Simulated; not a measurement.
Zn2Se at 10 levels of theory: results, times and hardware

Zn2Se has 3 atoms, and is taken here as neutral and with spin multiplicity 1. A run at the RPA@PBE/def2-TZVP level (144 basis functions) finished in 1.4 s, on 4 threads of an Intel Xeon Platinum 8581C (Emerald Rapids), building on an earlier run.

Neighbour distances: Zn–Se 2.34 Å. Single points, computed with an electronic-structure code. Settings: no search from other starts. Each one ran with 4 threads of an Intel Xeon Platinum 8581C (Emerald Rapids).

Method        Basis                      Energy (hartree)  Correlation energy (hartree)  HOMO–LUMO gap (eV)  Dipole (D)  Wall time  Notes
LDA           def2-TZVP (144 functions)  −5951.16462       –                             1.22                –           0.50 s     started from an earlier run
PBE-D4        def2-TZVP (144 functions)  −5959.47648       –                             1.27                0.07        0.85 s     started from an earlier run; also forces
B97M-V        def2-TZVP (144 functions)  −5959.20639       –                             1.48                –           2.6 s      started from an earlier run
r²SCAN-D4     def2-TZVP (144 functions)  −5960.31231       –                             1.45                –           1.5 s      started from an earlier run
HF            6-31G (81 functions)       −5954.44742       –                             4.85                –           0.55 s
CAM-B3LYP-D4  def2-TZVP (144 functions)  −5960.69123       –                             4.07                –           1.6 s      started from an earlier run
PBE0-D4       def2-TZVP (144 functions)  −5959.57431       –                             2.50                –           1.5 s      started from an earlier run
r²SCAN0-D4    def2-TZVP (144 functions)  −5960.22141       –                             2.52                –           2.3 s      started from an earlier run
MP2           def2-TZVP (144 functions)  −5956.54655       −1.11055                      –                   –           2.6 s      27 frozen orbitals; started from an earlier run
RPA@PBE       def2-TZVP (144 functions)  −5956.78917       −1.43875                      –                   –           1.4 s      27 frozen orbitals; started from an earlier run

No ratio to PBE-D4/def2-TZVP is drawn for the higher levels, since the runs differ in settings.

The RPA@PBE/def2-TZVP run was launched with:
    dft run in.yaml --threads 4 --pin off --events-out ev --progress --plain --max-ram 3916MiB

Each time is the wall time of a single run on a shared host, where other jobs can slow it. The program was a development build of December 2026, and later builds may differ in speed. The results hold for the settings shown, and need not be converged.
